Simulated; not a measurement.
# What PBE and B3LYP cost for Zn2O2

Zn2O2 (SMILES [O][Zn][O][Zn]) has 4 atoms, and is taken here as neutral and with spin multiplicity 3, which need not be its ground state. A geometry optimisation at the B3LYP-D4/def2-TZVPP level (190 basis functions) needed 14 s, on 4 threads of an Intel Xeon 6975P-C (Granite Rapids). Every run below took under five minutes.

Neighbour distances at the start: Zn–O 1.74 to 1.78 Å. Geometry optimisations, computed with an electronic-structure code. Settings: unrestricted.
- PBE-D4 (def2-SVP, 90 functions): 71 s on 2 threads of an Intel Xeon at 2.5 GHz (Skylake/Cascade Lake); energy −3707.81849 hartree, dipole 3.84 D
- r²SCAN-D4 (def2-TZVPP, 190 functions): 43 s on 4 threads of an Intel Xeon 6975P-C (Granite Rapids); energy −3709.14171 hartree, dipole 3.21 D
- HF (def2-SVP, 90 functions): 48 s on 2 threads of an Intel Xeon at 2.5 GHz (Skylake/Cascade Lake); energy −3704.67922 hartree, dipole 4.02 D
- B3LYP-D4 (def2-TZVPP, 190 functions): 14 s on 4 threads of an Intel Xeon 6975P-C (Granite Rapids); energy −3709.34119 hartree, dipole 3.33 D
- PBE0-D4 (def2-TZVPP, 190 functions): 35 s on 4 threads of an Arm Neoverse V1; energy −3708.57894 hartree, dipole 3.16 D

No ratio to PBE-D4/def2-SVP is drawn for r²SCAN-D4/def2-TZVPP, B3LYP-D4/def2-TZVPP or PBE0-D4/def2-TZVPP, since the runs differ in hardware and settings.

The B3LYP-D4/def2-TZVPP run was launched with `dft run input.yaml --threads 4 --pin off --max-ram 10240MiB --backend cpu --events-out ev --progress --plain --runs-dir out`.

Times are wall-clock times, each measured once on a shared host, where other jobs can slow it. The program was a development build of December 2026, and later builds may differ in speed. Unless noted, its times include a search for a lower state from other starts. The results hold for the settings shown, and need not be converged.
